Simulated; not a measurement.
# How long does HSE06 take for ScAl15N16?

The system is a supercell of composition ScAl15N16 with a charge of +1 per cell. A run at the HSE06 level (32 atoms, 1×1×1 shifted k mesh) finished in 45 s, on 8 threads of an Arm Neoverse V2, building on an earlier run. Every run below took under a minute.

Cell: 32 atoms, edges of 6.260, 6.260 and 10.035 Å, angles of 90°, 90° and 120°, 10.64 Å³ per atom. Single points with forces, computed with an electronic-structure code. Settings: a 1×1×1 shifted k mesh; spin-polarised; total moment held. Hardware for each run: 8 threads of an Arm Neoverse V2.

| Method | Basis | Gap (eV) | Largest force (eV/Å) | Net moment (μB) | Wall time | Notes |
| --- | --- | --- | --- | --- | --- | --- |
| PBE | PAW (an earlier set), 550 eV | 0.16 | 0.025 | 1.00 | 5.2 s |  |
| r²SCAN | PAW (an earlier set), 500 eV | 0.20 | 0.126 | 1.00 | 11 s |  |
| HSE06 | PAW (an earlier set), 420 eV | 0.70 | 0.318 | 1.00 | 45 s | started from an earlier run; also populations, field gradients and analysis of states |

No ratio to PBE is drawn for r²SCAN or HSE06, since the runs differ in settings. At one k point in this cell, the results of HSE06 may be off.

The HSE06 run was launched with `dft run input.yaml --threads 8 --pin off --max-ram 19783MiB --backend cpu --events-out ev --progress --plain --runs-dir out`.

Each time is the wall time of a single run on a host shared with other jobs, which makes it rough. The times of the program are those of a development build of December 2026. With spin, its times can include a search for a lower state. Gaps lie between the cell's highest filled and lowest empty level on the k mesh. The 1×1×1 mesh is coarse, and a denser one would cost more. Results belong to these settings; their convergence is not shown here.
